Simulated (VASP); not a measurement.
# HfC2: results and run times by method

The system is a crystal of composition HfC2. A run at the r²SCAN level (3 atoms, 13×13×13 k mesh) took 4.3 min in VASP, with 1 MPI rank on an Intel Xeon Platinum 8488C (Sapphire Rapids).

Starting cell: 3 atoms, space group I4/mmm, edges of 3.704 Å, angles of 125°, 125° and 81.5°, 10.94 Å³ per atom. Relaxations of cell and atoms, computed with VASP 6.6.1. Settings: plane waves to 600 eV with PAW (C, Hf_pv); no spin polarisation.

| Method | k mesh | Relaxed volume (Å³/atom) | Gap (eV) | Wall time | Hardware |
| --- | --- | --- | --- | --- | --- |
| PBE | 14×14×14 | 10.99 | none | 39 min | 1 MPI rank, AMD EPYC (Zen 5) |
| PBEsol | 12×12×12 | 10.65 | none | 32 min | 1 MPI rank, AMD EPYC (Zen 3) |

No cost ratio is given, since the runs differ in hardware and settings.

Another cell: 3 atoms, space group I4/mmm, edges of 3.332 Å, angles of 116.1°, 116.1° and 96.9°, 9.16 Å³ per atom. Single point with forces and stress, run with VASP 6.6.1. Settings: plane waves to 520 eV with PAW (C, Hf_pv); a 13×13×13 k mesh; no spin polarisation. r²SCAN took 4.3 min with 1 MPI rank on an Intel Xeon Platinum 8488C (Sapphire Rapids). Result: no gap, pressure 95.7 GPa.

The time of r²SCAN includes a first step with PBE, which took 50 s.

Each step of the r²SCAN run was launched with `mpirun -np 1 vasp_std > vasp.out`.

Times are wall-clock times, each measured once on a host shared with other jobs, which makes it rough. The results hold for the settings shown, and need not be converged.
